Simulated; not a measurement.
# The cost of calculations on B3F2

B3F2 has 5 atoms, and is taken here with a charge of +1 and with spin multiplicity 3, which need not be its ground state. A run at the PBE0-D4/def2-TZVP level (155 basis functions) finished in 1.6 s, on 4 threads of an Arm Neoverse V1. Every run below took under ten seconds.

Neighbour distances: B–F 1.29 Å, B–B 1.52 Å. Single points, computed with an electronic-structure code. Settings: def2-TZVP (155 functions); unrestricted; no search from other starts. Each run used 4 threads of an Arm Neoverse V1.
- PBE-D4 (started from an earlier run): 1.3 s; energy −273.72115 hartree
- r²SCAN-D4 (started from an earlier run): 2.8 s; energy −273.89633 hartree
- PBE0-D4: 1.6 s; energy −273.72769 hartree

No ratio to PBE-D4 is drawn for r²SCAN-D4 or PBE0-D4, because of different settings or a start from an earlier run.

The PBE0-D4 run was launched with `dft run in.yaml --threads 4 --pin off --events-out ev --progress --plain --max-ram 3916MiB`.

Times are wall-clock times, each measured once on a host shared with other jobs, which makes it rough. The times of the program are those of a development build of December 2026. The results hold for the settings shown, and need not be converged.
